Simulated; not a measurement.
# SiNHCl at 11 levels of theory: results, times and hardware

SiNHCl has 4 atoms, and is taken here as neutral and with spin multiplicity 4, which need not be its ground state. A run at the CCSDT(Q)/cc-pVDZ level (55 basis functions) needed 10 s, on one NVIDIA H100 GPU and 2 threads of an AMD EPYC 7R13 (Zen 3). Every run below took under a minute.

Neighbour distances: Si–Cl 2.05 Å, Si–N 1.81 Å, N–H 1.03 Å. Single points, run with an electronic-structure code. Settings: cc-pVDZ (55 functions); unrestricted.

| Method | Energy (hartree) | Correlation energy (hartree) | Wall time | Hardware | Notes |
| --- | --- | --- | --- | --- | --- |
| PBE | −804.53050 | – | 1.2 s | 1 thread, AMD EPYC 7R13 (Zen 3) |  |
| revPBE | −804.77450 | – | 1.2 s | 1 thread, AMD EPYC 7R13 (Zen 3) |  |
| r²SCAN | −804.85251 | – | 2.6 s | 1 thread, AMD EPYC 7R13 (Zen 3) |  |
| HF | −803.39936 | – | 1.4 s | 1 thread, AMD EPYC 7R13 (Zen 3) |  |
| B3LYP | −804.95952 | – | 1.8 s | 1 thread, AMD EPYC 7R13 (Zen 3) |  |
| PBE0 | −804.59763 | – | 2.1 s | 1 thread, AMD EPYC 7R13 (Zen 3) |  |
| ωB97M-V | −804.86216 | – | 7.5 s | 1 thread, AMD EPYC 7R13 (Zen 3) |  |
| B2PLYP | −804.60231 | – | 2.1 s | 1 thread, AMD EPYC 7R13 (Zen 3) | 11 frozen orbitals |
| RPA@PBE | −803.92870 | −0.56715 | 2.1 s | 1 thread, AMD EPYC 7R13 (Zen 3) | 11 frozen orbitals |
| CCSD(T) | −803.76620 | −0.36684 | 4.4 s | 1 thread, AMD EPYC 7R13 (Zen 3) | 11 frozen orbitals |
| CCSDT(Q) | −803.76842 | −0.36906 | 10 s | 1 × NVIDIA H100 + 2 threads, AMD EPYC 7R13 (Zen 3) | 11 frozen orbitals |

No ratio to PBE is drawn for the higher levels, because of different hardware or searches for a lower state. CCSDT(Q) lies 2.22 millihartree below CCSD(T).

The CCSDT(Q) run was launched with `dft run in.yaml --threads 2 --pin off --events-out ev --progress --plain --max-ram 24576MiB --backend cuda --devices 0, --max-vram 18GiB`.

Each time is the wall time of a single run on a host shared with other jobs, which makes it rough. Other jobs may have used the GPU too. The times of the program are those of a development build of December 2026. Unless noted, its times include a search for a lower state from other starts. The results hold for the settings shown, and need not be converged.
